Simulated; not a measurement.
# How long does PBE0 take for CH10AsSi2?

CH10AsSi2 (SMILES C[SiH2][AsH2+][SiH3]) has 14 atoms, and is taken here with a charge of +1 and with spin multiplicity 3, which need not be its ground state. A run at the PBE0/def2-SVPD level (186 basis functions) needed 9.9 s, on 2 threads of an AMD EPYC 9R45 (Zen 5). Every run below took under a minute.

Neighbour distances include: Si–As 2.39 to 2.41 Å, Si–C 1.86 Å, As–H 1.50 Å, Si–H 1.48 to 1.49 Å. Single point, run with an electronic-structure code. Settings: def2-SVPD (186 functions); unrestricted. PBE0 took 9.9 s on 2 threads of an AMD EPYC 9R45 (Zen 5). Result: energy −2857.44526 hartree.

Another geometry was used too. Neighbour distances include: Si–As 2.40 to 2.44 Å, Si–C 1.89 Å, As–H 1.48 Å, Si–H 1.46 to 1.47 Å. Single point, run with an electronic-structure code. Settings: def2-SVP (132 functions); unrestricted; no search from other starts. r²SCAN-D4 took 2.4 s on 2 threads of an AMD EPYC 9R45 (Zen 5). Result: energy −2857.94615 hartree.

The PBE0/def2-SVPD run was launched with `dft run input.yaml --threads 2 --pin off --max-ram 4350MiB --events-out events.jsonl --progress --plain --runs-dir runs`.

Each time is the wall time of a single run on a host shared with other jobs, which makes it rough. The times of the program are those of a development build of December 2026. Unless noted, its times include a search for a lower state from other starts. The results hold for the settings shown, and need not be converged.
